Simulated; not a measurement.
# C2H10SSi3 at 2 levels of theory: results, times and hardware

C2H10SSi3 (SMILES C[SiH2]C1S[SiH]1[SiH3]) has 16 atoms, and is taken here as neutral and with spin multiplicity 1. A geometry optimisation at the r²SCANh-D4/6-31G level (90 basis functions) needed 34 s, on 2 threads of an AMD EPYC 9R45 (Zen 5).

Neighbour distances at the start include: Si–S 2.15 Å, Si–Si 2.28 Å, C–S 1.62 Å, Si–C 1.80 to 1.87 Å. Geometry optimisations, run with an electronic-structure code.

| Method | Basis | Energy (hartree) | Dipole (D) | Wall time | Hardware | Notes |
| --- | --- | --- | --- | --- | --- | --- |
| PBE-D4 | STO-3G (56 functions) | −1332.73990 | 1.30 | 47 s | 1 thread, Arm Neoverse V1 | no search from other starts |
| r²SCANh-D4 | 6-31G (90 functions) | −1348.53641 | 2.76 | 34 s | 2 threads, AMD EPYC 9R45 (Zen 5) |  |

No cost ratio is given, since the runs differ in hardware and settings.

The r²SCANh-D4/6-31G run was launched with `dft run input.yaml --threads 2 --pin off --max-ram 3072MiB --backend cpu --events-out ev --progress --plain --runs-dir out`.

Each time is the wall time of a single run on a shared host, where other jobs can slow it. The times of the program are those of a development build of December 2026. Unless noted, its times include a search for a lower state from other starts. Results belong to these settings; their convergence is not shown here.
